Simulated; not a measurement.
# Timings for GdCoC: PBE, r²SCAN and more

The system is a crystal of composition GdCoC. A relaxation of cell and atoms at the r²SCAN level (6 atoms, 8×8×6 k mesh) needed 90 s, on 8 threads of an Arm Neoverse V2. Every run below took under five minutes.

Starting cell: 6 atoms, space group P4_2/mmc, edges of 3.657, 3.657 and 7.081 Å, angles of 90°, 15.78 Å³ per atom. Relaxations of cell and atoms, run with an electronic-structure code. Further output: populations. Settings: an 8×8×6 k mesh; spin-polarised. Each one ran with 8 threads of an Arm Neoverse V2.

| Method | Basis | Relaxed volume (Å³/atom) | Gap (eV) | Net moment (μB) | Wall time | Notes |
| --- | --- | --- | --- | --- | --- | --- |
| PBE | PAW, 420 eV | 15.53 | none | 13.23 | 32 s |  |
| PBEsol | PAW, 420 eV | 14.94 | none | 13.46 | 57 s | also fields on a grid |
| r²SCAN | PAW, 500 eV | 15.53 | none | 16.03 | 90 s |  |

No ratio to PBE is drawn for r²SCAN, since the runs differ in settings.

The r²SCAN run was launched with `dft run input.yaml --threads 8 --pin off --max-ram 14336MiB --backend cpu --events-out ev --progress --plain --runs-dir out`.

Each time is the wall time of a single run on a host shared with other jobs, which makes it rough. The times of the program are those of a development build of December 2026. Some runs may not have reached the lowest state. The results hold for the settings shown, and need not be converged.
